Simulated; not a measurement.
# How long does PBE0 take for AlSiH5OClF?

AlSiH5OClF has 10 atoms, and is taken here as neutral and with spin multiplicity 1. A geometry optimisation at the PBE0-D4/def2-SVP level (107 basis functions) finished in 56 s, on 2 threads of an Arm Neoverse V1.

Neighbour distances at the start include: Al–Cl 2.08 Å, Al–F 1.65 Å, Si–O 1.66 Å, Al–O 1.74 Å. No bond of normal length joins AlSiH3OClF and H2, which come within 2.22 Å. Geometry optimisation, run with an electronic-structure code. Settings: def2-SVP (107 functions). PBE0-D4 took 56 s on 2 threads of an Arm Neoverse V1. Result: energy −1169.38887 hartree, dipole 1.93 D.

Neighbour distances at the start include: Al–Cl 2.19 Å, Al–F 1.67 Å, Si–O 1.67 Å, Al–O 1.69 Å. No bond of normal length joins AlSiH3OClF and H2, which come within 2.44 Å. Geometry optimisation, computed with an electronic-structure code. Settings: def2-SVP (107 functions). PBE took 20 s on 2 threads of an AMD EPYC 9B45 (Zen 5). Result: energy −1169.28227 hartree, dipole 1.69 D.

The PBE0-D4 run was launched with `dft run input.yaml --threads 2 --pin off --max-ram 3072MiB --backend cpu --events-out ev --progress --plain --runs-dir out`.

Each time is the wall time of a single run on a host shared with other jobs, which makes it rough. The program was a development build of December 2026, and later builds may differ in speed. Unless noted, its times include a search for a lower state from other starts. Results belong to these settings; their convergence is not shown here.
